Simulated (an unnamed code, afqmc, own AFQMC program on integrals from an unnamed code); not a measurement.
# MgBe at 16 levels of theory: results, times and hardware

MgBe has 2 atoms, and is taken here with a charge of −1 and with spin multiplicity 2. A run at the full CI/aug-cc-pVDZ level (50 basis functions) needed 4.5 min in the unnamed code, on 1 thread of an Arm Neoverse V1.

Neighbour distances: Mg–Be 2.71 Å. The geometry need not be a minimum. Single points, run with the unnamed code. Hardware for each run: 1 thread of an Arm Neoverse V1.

| Method | Basis | Energy (hartree) | Correlation energy (hartree) | Wall time | Notes |
| --- | --- | --- | --- | --- | --- |
| PBE | aug-cc-pVDZ (50 functions) | −214.59820 | – | 8.5 s | unrestricted |
| B97M-V | aug-cc-pVDZ (50 functions) | −214.73009 | – | 30 s | unrestricted |
| r²SCAN | aug-cc-pVDZ (50 functions) | −214.71059 | – | 28 s | unrestricted |
| HF | aug-cc-pVDZ (50 functions) | −214.17423 | – | 2.5 s | unrestricted |
| B3LYP | aug-cc-pVDZ (50 functions) | −214.77818 | – | 13 s | unrestricted |
| PBE0 | aug-cc-pVDZ (50 functions) | −214.61942 | – | 10 s | unrestricted |
| ωB97M-V | aug-cc-pVDZ (50 functions) | −214.72306 | – | 43 s | unrestricted |
| B2PLYP | aug-cc-pVDZ (50 functions) | −214.60976 | – | 23 s | 6 frozen orbitals; unrestricted |
| MP2 | cc-pVDZ (32 functions) | −214.21254 | −0.04787 | 0.18 s | 6 frozen orbitals; unrestricted; no search from other starts |
| RPA@PBE | aug-cc-pVDZ (50 functions) | −214.32883 | −0.17293 | 13 s | 6 frozen orbitals; unrestricted |
| MRCISD+Q(3,3) | aug-cc-pVDZ (50 functions) | −214.26775 | – | 4.5 s | frozen core; restricted open-shell |
| CCSD(T) | STO-3G (14 functions) | −211.24216 | −0.08419 | 1.4 s | no frozen orbitals; unrestricted |
| CCSDT | def2-SVPD (33 functions) | −214.16450 | −0.09302 | 1.4 s | 6 frozen orbitals; restricted open-shell; no search from other starts |
| CCSDTQ | STO-3G (14 functions) | −211.24282 | −0.08484 | 67 s | 1 frozen orbital; unrestricted |
| full CI | aug-cc-pVDZ (50 functions) | −214.26793 | – | 4.5 min | 6 frozen orbitals; restricted open-shell |

No ratio to PBE/aug-cc-pVDZ is drawn for the higher levels, because of different settings or searches for a lower state. The highest filled level lies above zero in at least one run, where the extra charge is then held only by the finite basis. ⟨S²⟩ of the unrestricted determinant reaches 1.39, against 0.75 for a pure spin state. The T1 diagnostic reaches 0.073, so coupled cluster is less dependable here than usual.

The geometry is the same as above. Single point, run with afqmc (an in-house AFQMC program). Settings: aug-cc-pVDZ (50 functions); unrestricted; 5 correlated electrons; integrals made beforehand. AFQMC/HF (phaseless, with the HF trial state; statistical error 1.71 millihartree) result: energy −214.26038 hartree.

The full CI/aug-cc-pVDZ run was launched with `dft run in.yaml --threads 1 --pin off --events-out ev --progress --plain --max-ram 2393MiB`.

Each time is the wall time of a single run on a host shared with other jobs, which makes it rough. The times of the unnamed code are those of a development build of December 2026. Unless noted, its times include a search for a lower state from other starts. The results hold for the settings shown, and need not be converged.
